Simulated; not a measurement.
# How long does r²SCAN take for CH2GeSi?

CH2GeSi has 5 atoms, and is taken here as neutral and with spin multiplicity 1. A run at the r²SCAN-D4/def2-SVP level (74 basis functions) finished in 2.0 s, on 1 thread of an Arm Neoverse V2. Every run below took under ten seconds.

Neighbour distances: Ge–C 1.93 Å, Si–C 1.77 Å, Ge–H 1.71 Å, C–H 1.08 Å. Single points, computed with an electronic-structure code. Each run used 1 thread of an Arm Neoverse V2.

| Method | Basis | Energy (hartree) | Wall time | Notes |
| --- | --- | --- | --- | --- |
| r²SCAN-D4 | def2-SVP (74 functions) | −2405.28061 | 2.0 s | no search from other starts |
| HF | STO-3G (34 functions) | −2375.75788 | 0.18 s |  |

No ratio is drawn from the two times, since the runs differ in settings.

The r²SCAN-D4/def2-SVP run was launched with `dft run input.yaml --threads 1 --pin off --max-ram 2610MiB --events-out events.jsonl --progress --plain --runs-dir runs`.

Each time is the wall time of a single run on a shared host, where other jobs can slow it. The program was a development build of December 2026, and later builds may differ in speed. Unless noted, its times include a search for a lower state from other starts. Results belong to these settings; their convergence is not shown here.
